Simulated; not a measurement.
# B13P13H30: results and run times by method

B13P13H30 has 56 atoms, and is taken here with a charge of −1 and with spin multiplicity 2. A run at the PBE0-D4/def2-SVP level (566 basis functions) took 16 s, on one NVIDIA H100 GPU and 2 threads of an AMD EPYC 7R13 (Zen 3).

Neighbour distances: B–P 1.94 to 2.00 Å, P–H 1.42 to 1.43 Å, B–H 1.21 to 1.22 Å. Single points, computed with an electronic-structure code. Settings: def2-SVP (566 functions); unrestricted; no search from other starts; density fitting. Each one ran with one NVIDIA H100 GPU and 2 threads of an AMD EPYC 7R13 (Zen 3).

| Method | Energy (hartree) | Wall time | Notes |
| --- | --- | --- | --- |
| PBE-D4 | −4775.15327 | 13 s | started from an earlier run |
| PBE0-D4 | −4775.67296 | 16 s |  |

No cost ratio is given, since the runs differ in settings. The highest filled level lies above zero in at least one run, where the extra charge is then held only by the finite basis.

The PBE0-D4 run was launched with `dft run in.yaml --threads 2 --pin off --events-out ev --progress --plain --max-ram 22528MiB --backend cuda --devices 0, --max-vram 18GiB`.

Times are wall-clock times, each measured once on a host shared with other jobs, which makes it rough. Other jobs may have used the GPU too. The program was a development build of December 2026, and later builds may differ in speed. Results belong to these settings; their convergence is not shown here.
